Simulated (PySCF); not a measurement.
# Timings for C6H10OSe: BP86 and B3LYP

C6H10OSe (SMILES O=C1CCC([SeH])CC1) has 18 atoms, and is taken here as neutral and with spin multiplicity 1. A run at the B3LYP/def2-SVP level (180 basis functions) finished in 13 s in PySCF, on 1 thread of an Intel Xeon Platinum 8581C (Emerald Rapids). Every run below took under a minute.

Neighbour distances include: C–Se 2.01 Å, C–O 1.20 Å, C–C 1.51 to 1.53 Å, Se–H 1.44 Å. Single point, run with PySCF 2.14.0 (with in-house routines). Settings: def2-SVP (180 functions); density fitting; continuum solvent, methanol. B3LYP took 13 s on 1 thread of an Intel Xeon Platinum 8581C (Emerald Rapids). Result: energy −2710.95978 hartree, HOMO–LUMO gap 5.60 eV, dipole 3.66 D.

Another geometry was used too. Neighbour distances include: C–Se 1.95 Å, C–O 1.20 Å, C–C 1.51 to 1.54 Å, Se–H 1.45 Å. Single point, run with PySCF 2.14.0 (with in-house routines). Settings: cc-pVDZ (175 functions); density fitting; continuum solvent, acetonitrile. BP86 took 12 s on 1 thread of an Intel Xeon Platinum 8581C (Emerald Rapids). Result: energy −2711.69837 hartree, HOMO–LUMO gap 3.87 eV, dipole 1.71 D.

Each time is the wall time of a single run on a shared host, where other jobs can slow it. The results hold for the settings shown, and need not be converged.
